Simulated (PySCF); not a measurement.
# How long does PBE0 take for C13H10O2?

C13H10O2 (SMILES O=C(Oc1ccccc1)c1ccccc1) has 25 atoms, and is taken here as neutral and with spin multiplicity 1. A run at the PBE0/6-31G* level (230 basis functions) took 33 s in PySCF, on 1 thread of an Intel Xeon Platinum 8488C (Sapphire Rapids). Every run below took under five minutes.

Neighbour distances: C–O 1.21 to 1.39 Å, C–C 1.38 to 1.48 Å, C–H 1.08 Å. Single points, computed with PySCF 2.14.0 (with in-house routines). Settings: 6-31G* (230 functions); density fitting. Hardware for each run: 1 thread of an Intel Xeon Platinum 8488C (Sapphire Rapids).
- BLYP: 64 s; energy −651.59759 hartree, HOMO–LUMO gap 3.69 eV, dipole 1.84 D
- PBE0: 33 s; energy −651.10631 hartree, HOMO–LUMO gap 5.61 eV, dipole 1.92 D

At the same numerical settings on the same kind of machine, PBE0 took about 0.51 times as long as BLYP. A ratio under one can come from fewer iterations or a quieter host.

Times are wall-clock times, each measured once on a shared host, where other jobs can slow it. The results hold for the settings shown, and need not be converged.
